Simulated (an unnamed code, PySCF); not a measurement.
# Timings for CH9NSi2: PBE, CCSD(T) and more

CH9NSi2 has 13 atoms, and is taken here as neutral and with spin multiplicity 1. A run at the CCSD(T)/def2-TZVPP level (272 basis functions) took 2.7 min in the unnamed code, on 4 threads of an Intel Xeon at 2.5 GHz.

Neighbour distances include: Si–Si 2.35 Å, Si–N 1.72 Å, C–N 1.45 Å, Si–H 1.49 Å. The geometry need not be a minimum. Single points, run with the unnamed code. Each run used 4 threads of an Intel Xeon at 2.5 GHz.

| Method | Basis | Energy (hartree) | Correlation energy (hartree) | HOMO–LUMO gap (eV) | Wall time | Notes |
| --- | --- | --- | --- | --- | --- | --- |
| LDA | def2-TZVPP (272 functions) | −674.11003 | – | – | 2.6 s |  |
| PBE-D4 | def2-TZVPP (272 functions) | −676.88816 | – | – | 3.9 s |  |
| B97M-V | def2-TZVPP (272 functions) | −677.16093 | – | – | 14 s |  |
| r²SCAN-D4 | def2-TZVPP (272 functions) | −677.20545 | – | – | 6.5 s |  |
| HF | STO-3G (37 functions) | −667.60344 | – | – | 0.20 s |  |
| B3LYP-D4 | def2-TZVPP (272 functions) | −677.38658 | – | – | 5.5 s |  |
| PBE0-D4 | def2-TZVPP (272 functions) | −676.96214 | – | 6.54 | 6.0 s |  |
| ωB97M-V | def2-TZVPP (272 functions) | −677.20843 | – | – | 14 s |  |
| PBE-QIDH | def2-TZVPP (272 functions) | −676.77144 | – | – | 11 s | 12 frozen orbitals |
| MP2 | def2-QZVPP (524 functions) | −676.20372 | −0.69144 | – | 48 s | 12 frozen orbitals |
| RPA@PBE | def2-TZVPP (272 functions) | −676.60055 | −1.16676 | – | 9.0 s | 12 frozen orbitals |
| CCSD(T) | def2-TZVPP (272 functions) | −676.22363 | −0.73444 | – | 2.7 min | 12 frozen orbitals |

At the same numerical settings on the same kind of machine, PBE-QIDH/def2-TZVPP took about 2.8 times as long as PBE-D4/def2-TZVPP, RPA@PBE/def2-TZVPP about 2.3 times and CCSD(T)/def2-TZVPP about 42 times. No ratio to PBE-D4/def2-TZVPP is drawn for MP2/def2-QZVPP, since the runs differ in settings.

Neighbour distances include: Si–Si 2.35 Å, Si–N 1.72 Å, C–N 1.45 Å, Si–H 1.49 Å. Single points, computed with PySCF 2.14.0. Each run used 1 thread of an Intel Xeon at 2.7 GHz.

| Method | Basis | Energy (hartree) | Correlation energy (hartree) | HOMO–LUMO gap (eV) | Dipole (D) | Notes |
| --- | --- | --- | --- | --- | --- | --- |
| r²SCAN | cc-pVDZ (109 functions) | −677.13369 | – | 5.14 | 1.50 | also forces |
| HF | def2-SVP (109 functions) | −675.17122 | – | 13.13 | 1.32 | also forces |
| PBE0 | def2-SVP (109 functions) | −676.63818 | – | 6.75 | 1.44 | also forces |
| MP2 | aug-cc-pVDZ (181 functions) | −675.98192 | −0.54919 | – | – | 12 frozen orbitals; also forces |
| CCSD | pcseg-1 (109 functions) | −675.92405 | −0.56947 | – | – | 12 frozen orbitals |

The CCSD(T)/def2-TZVPP run was launched with `dft run in.yaml --threads 4 --pin off --events-out ev --progress --plain --max-ram 9574MiB`.

Each time is the wall time of a single run on a host shared with other jobs, which makes it rough. The unnamed code was a development build of December 2026, and later builds may differ in speed. Unless noted, its times include a search for a lower state from other starts. Results belong to these settings; their convergence is not shown here.
